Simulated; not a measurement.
# CH3FN2Si at 2 levels of theory: results, times and hardware

CH3FN2Si has 8 atoms, and is taken here with a charge of +1 and with spin multiplicity 2. A run at the B2PLYP/STO-3G level (32 basis functions) took 1.5 s, on 2 threads of an Intel Xeon 6975P-C (Granite Rapids). Every run below took under ten seconds.

Neighbour distances include: Si–N 1.68 to 1.77 Å, Si–C 1.76 Å, C–F 1.32 Å, C–N 1.27 Å. Single point with forces, run with an electronic-structure code. Settings: STO-3G (32 functions); unrestricted; density fitting. B2PLYP (9 frozen orbitals) took 1.5 s on 2 threads of an Intel Xeon 6975P-C (Granite Rapids). Result: energy −531.27496 hartree.

Another geometry was used too. Neighbour distances include: Si–N 1.63 to 1.75 Å, Si–C 1.75 Å, C–F 1.35 Å, C–N 1.20 Å. The geometry need not be a minimum. Single point, run with an electronic-structure code. Settings: def2-mTZVP (107 functions); unrestricted. PBEsol-D4 took 1.3 s on 2 threads of an Intel Xeon 6975P-C (Granite Rapids). Result: energy −536.67212 hartree.

The B2PLYP/STO-3G run was launched with `dft run in.yaml --threads 2 --pin off --events-out ev --progress --plain --max-ram 4352MiB`.

Each time is the wall time of a single run on a host shared with other jobs, which makes it rough. The times of the program are those of a development build of December 2026. Unless noted, its times include a search for a lower state from other starts. Results belong to these settings; their convergence is not shown here.
